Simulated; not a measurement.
# How long does CCSD(T) take for C5H7BN2?

C5H7BN2 (SMILES CC#CB(C#N)NC) has 15 atoms, and is taken here as neutral and with spin multiplicity 1. A run at the CCSD(T)/def2-SVP level (147 basis functions) took 31 s, on 4 threads of an Arm Neoverse V2. Every run below took under a minute.

Neighbour distances include: C–N 1.16 to 1.44 Å, C–C 1.22 to 1.45 Å, B–N 1.39 Å, B–C 1.52 to 1.56 Å. Single points, run with an electronic-structure code. Each run used 4 threads of an Arm Neoverse V2.
- MP2 (def2-TZVPP, 346 functions; 8 frozen orbitals): 8.1 s; energy −328.41654 hartree, correlation energy −1.28103 hartree
- CCSD(T) (def2-SVP, 147 functions; 8 frozen orbitals): 31 s; energy −327.91892 hartree, correlation energy −1.15095 hartree

No cost ratio is given, since the runs differ in settings.

Another geometry was used too. Neighbour distances include: C–N 1.15 to 1.44 Å, C–C 1.21 to 1.45 Å, B–N 1.38 Å, B–C 1.51 to 1.53 Å. Single point, computed with an electronic-structure code. Settings: def2-SVP (147 functions); no search from other starts. r²SCAN-D4 took 1.6 s on 4 threads of an Arm Neoverse V2. Result: energy −328.65058 hartree.

The CCSD(T)/def2-SVP run was launched with `dft run input.yaml --threads 4 --pin off --max-ram 7830MiB --events-out events.jsonl --progress --plain --runs-dir runs`.

Times are wall-clock times, each measured once on a host shared with other jobs, which makes it rough. The times of the program are those of a development build of December 2026. Unless noted, its times include a search for a lower state from other starts. The results hold for the settings shown, and need not be converged.
